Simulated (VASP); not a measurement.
# CoNi4Si8 at 2 levels of theory: results, times and hardware

The system is a supercell of composition CoNi4Si8. A run at the r²SCAN level (13 atoms, 3×3×3 k mesh) needed 20 min in VASP, with 1 MPI rank on an AMD EPYC (Zen 5).

Cell: 13 atoms, edges of 5.443 Å, angles of 90°, 12.40 Å³ per atom. Single points with forces, stress, populations and fields on a grid, computed with VASP 6.6.1. Settings: a 3×3×3 k mesh; spin-polarised.
- PBE (plane waves to 520 eV with PAW (Co, Ni, Si)): 5.8 min with 1 MPI rank on an Intel Xeon; no gap, pressure 4.0 GPa, largest force 0.005 eV/Å, net moment 0.15 μB
- r²SCAN (plane waves to 580 eV with PAW (Co, Ni, Si)): 20 min with 1 MPI rank on an AMD EPYC (Zen 5); no gap, pressure −1.7 GPa, largest force 0.073 eV/Å, net moment 0.22 μB

No ratio is drawn from the two times, since the runs differ in hardware and settings. The time of r²SCAN includes a first step with PBE, which took 6.9 min.

Each step of the r²SCAN run was launched with `mpirun -np 1 vasp_std > vasp.out`.

Each time is the wall time of a single run on a host shared with other jobs, which makes it rough. The results hold for the settings shown, and need not be converged.
